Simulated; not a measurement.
Timings for BPH4S: LDA, CCSD(T) and more

BPH4S (SMILES PBS) has 7 atoms, and is taken here as neutral and with spin multiplicity 1. A run at the CCSD(T)/def2-TZVPP level (171 basis functions) took 33 s, on 2 threads of an Intel Xeon at 2.5 GHz.

Neighbour distances include: B–S 1.77 Å, B–P 1.89 Å, S–H 1.35 Å, P–H 1.42 Å. Single points, run with an electronic-structure code. Each one ran with 2 threads of an Intel Xeon at 2.5 GHz.

Method     Basis                       Energy (hartree)  Correlation energy (hartree)  HOMO–LUMO gap (eV)  Dipole (D)  Wall time  Notes
LDA        def2-TZVPP (171 functions)  −763.90001        –                             3.96                –           3.5 s
BLYP-D4    def2-TZVPP (171 functions)  −766.83741        –                             4.07                –           5.0 s
B97M-V     def2-TZVPP (171 functions)  −766.67562        –                             4.65                –           11 s
r²SCAN-D4  def2-TZVPP (171 functions)  −766.77909        –                             4.54                1.04        8.5 s      also forces
HSE06-D4   def2-TZVPP (171 functions)  −766.53063        –                             5.25                –           5.5 s
PBE0-D4    def2-TZVPP (171 functions)  −766.54754        –                             6.02                –           4.6 s
ωB97X-V    def2-TZVPP (171 functions)  −766.72924        –                             10.41               –           12 s
PBE-QIDH   def2-TZVPP (171 functions)  −766.36557        –                             –                   –           7.0 s      11 frozen orbitals
MP2        def2-QZVPP (317 functions)  −765.82947        −0.47214                      –                   –           23 s       11 frozen orbitals
RPA@PBE    def2-TZVPP (171 functions)  −766.09015        −0.79568                      –                   –           5.5 s      11 frozen orbitals
CCSD(T)    def2-TZVPP (171 functions)  −765.84474        −0.50953                      –                   –           33 s       11 frozen orbitals

At the same numerical settings on the same kind of machine, PBE-QIDH/def2-TZVPP took about 2.0 times as long as LDA/def2-TZVPP, RPA@PBE/def2-TZVPP about 1.6 times and CCSD(T)/def2-TZVPP about 9.5 times. No ratio to LDA/def2-TZVPP is drawn for r²SCAN-D4/def2-TZVPP or MP2/def2-QZVPP, since the runs differ in settings.

The CCSD(T)/def2-TZVPP run was launched with:
    dft run in.yaml --threads 2 --pin off --events-out ev --progress --plain --max-ram 4352MiB

Times are wall-clock times, each measured once on a shared host, where other jobs can slow it. The program was a development build of December 2026, and later builds may differ in speed. Unless noted, its times include a search for a lower state from other starts. Results belong to these settings; their convergence is not shown here.
